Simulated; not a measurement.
# What PBE and CCSD(T) cost for C4Nb

C4Nb has 5 atoms, and is taken here as neutral and with spin multiplicity 2. A run at the CCSD(T)/def2-TZVPP level (180 basis functions) finished in 2.4 min, on 4 threads of an Intel Xeon 6975P-C (Granite Rapids), building on an earlier run. Every run below took under five minutes.

Neighbour distances: Nb–C 1.97 to 2.15 Å, C–C 1.29 Å. Single points, run with an electronic-structure code. Settings: unrestricted; no search from other starts; core potential; started from an earlier run. Each run used 4 threads of an Intel Xeon 6975P-C (Granite Rapids).
- PBE-D4 (def2-TZVP, 164 functions; also forces): 1.4 s; energy −208.99869 hartree, dipole 3.14 D
- revPBE-D4 (def2-TZVP, 164 functions): 1.2 s; energy −209.19649 hartree
- r²SCAN-D4 (def2-TZVP, 164 functions): 2.5 s; energy −209.09722 hartree
- LC-ωPBE (def2-TZVP, 164 functions): 3.6 s; energy −208.99559 hartree
- PBE0-D4 (def2-TZVP, 164 functions): 1.9 s; energy −208.94728 hartree
- CCSD(T) (def2-TZVPP, 180 functions; 4 frozen orbitals): 2.4 min; energy −208.65777 hartree, correlation energy −1.05679 hartree

No ratio to PBE-D4/def2-TZVP is drawn for the higher levels, since the runs differ in settings. ⟨S²⟩ of the unrestricted determinant reaches 1.56, against 0.75 for a pure spin state. The T1 diagnostic reaches 0.069, so coupled cluster is less dependable here than usual.

The CCSD(T)/def2-TZVPP run was launched with `dft run in.yaml --threads 4 --pin off --events-out ev --progress --plain --max-ram 4787MiB`.

Each time is the wall time of a single run on a shared host, where other jobs can slow it. The times of the program are those of a development build of December 2026. Results belong to these settings; their convergence is not shown here.
